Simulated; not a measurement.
# The cost of calculations on Mg2H2

Mg2H2 has 4 atoms, and is taken here with a charge of −1 and with spin multiplicity 2. A run at the CCSD(T)/def2-TZVPD level (88 basis functions) needed 9.0 s, on 4 threads of an Arm Neoverse V1, building on an earlier run. Every run below took under a minute.

Neighbour distances: Mg–Mg 2.89 Å, Mg–H 1.73 Å. Single points, computed with an electronic-structure code. Settings: def2-TZVPD (88 functions); unrestricted. Each run used 4 threads of an Arm Neoverse V1.

| Method | Energy (hartree) | Correlation energy (hartree) | Wall time | Notes |
| --- | --- | --- | --- | --- |
| PBE-D4 | −401.07577 | – | 1.6 s | no search from other starts; started from an earlier run |
| r²SCAN-D4 | −401.26927 | – | 10 s | no search from other starts; started from an earlier run |
| PBE0-D4 | −401.11461 | – | 13 s |  |
| CCSD(T) | −400.79114 | −0.45058 | 9.0 s | 2 frozen orbitals; no search from other starts; started from an earlier run |

No ratio to PBE-D4 is drawn for r²SCAN-D4, PBE0-D4 or CCSD(T), because of different settings or a start from an earlier run. The highest filled level lies above zero in at least one run, where the extra charge is then held only by the finite basis.

The CCSD(T) run was launched with `dft run in.yaml --threads 4 --pin off --events-out ev --progress --plain --max-ram 3916MiB`.

Each time is the wall time of a single run on a host shared with other jobs, which makes it rough. The times of the program are those of a development build of December 2026. Unless noted, its times include a search for a lower state from other starts. The results hold for the settings shown, and need not be converged.
